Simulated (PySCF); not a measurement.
# What OPBE and PBE0 cost for C4H6O3S

C4H6O3S (SMILES O=S(=O)(O)C=C1CC1) has 14 atoms, and is taken here as neutral and with spin multiplicity 1. An NMR calculation at the PBE0/pcSseg-1 level (173 basis functions) took 19 s in PySCF, on 1 thread of an Intel Xeon 6975P-C (Granite Rapids).

Neighbour distances include: S–O 1.42 to 1.62 Å, C–S 1.78 Å, C–C 1.30 to 1.51 Å, O–H 0.96 Å. NMR calculations, computed with PySCF 2.14.0 (with in-house routines). Settings: density fitting. Hardware for each run: 1 thread of an Intel Xeon 6975P-C (Granite Rapids).
- OPBE (Sadlej pVTZ, 254 functions): 65 s; mean C shielding 128.9 ppm, mean H shielding 28.88 ppm, HOMO–LUMO gap 5.06 eV
- PBE0 (pcSseg-1, 173 functions; also field gradients): 19 s; mean C shielding 114.6 ppm, mean H shielding 28.83 ppm, HOMO–LUMO gap 7.35 eV

No cost ratio is given, since the runs differ in settings.

Times are wall-clock times, each measured once on a shared host, where other jobs can slow it. Results belong to these settings; their convergence is not shown here.
